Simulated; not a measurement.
# C2H4Li: results and run times by method

C2H4Li has 7 atoms, and is taken here with a charge of −1 and with spin multiplicity 1. A run at the r²SCAN-D4/def2-SVPD level (84 basis functions) took 1.0 s, on 2 threads of an Arm Neoverse V1.

Neighbour distances: C–C 1.19 Å, Li–C 2.36 Å, C–H 1.05 Å, Li–H 1.56 to 1.62 Å. Single points, computed with an electronic-structure code. Each one ran with 2 threads of an Arm Neoverse V1.

| Method | Basis | Energy (hartree) | Wall time | Notes |
| --- | --- | --- | --- | --- |
| r²SCAN-D4 | def2-SVPD (84 functions) | −85.87767 | 1.0 s | no search from other starts |
| HF | STO-3G (19 functions) | −84.21130 | 0.08 s |  |

No cost ratio is given, since the runs differ in settings.

The r²SCAN-D4/def2-SVPD run was launched with `dft run input.yaml --threads 2 --pin off --max-ram 4350MiB --events-out events.jsonl --progress --plain --runs-dir runs`.

Each time is the wall time of a single run on a host shared with other jobs, which makes it rough. The times of the program are those of a development build of December 2026. Unless noted, its times include a search for a lower state from other starts. Results belong to these settings; their convergence is not shown here.
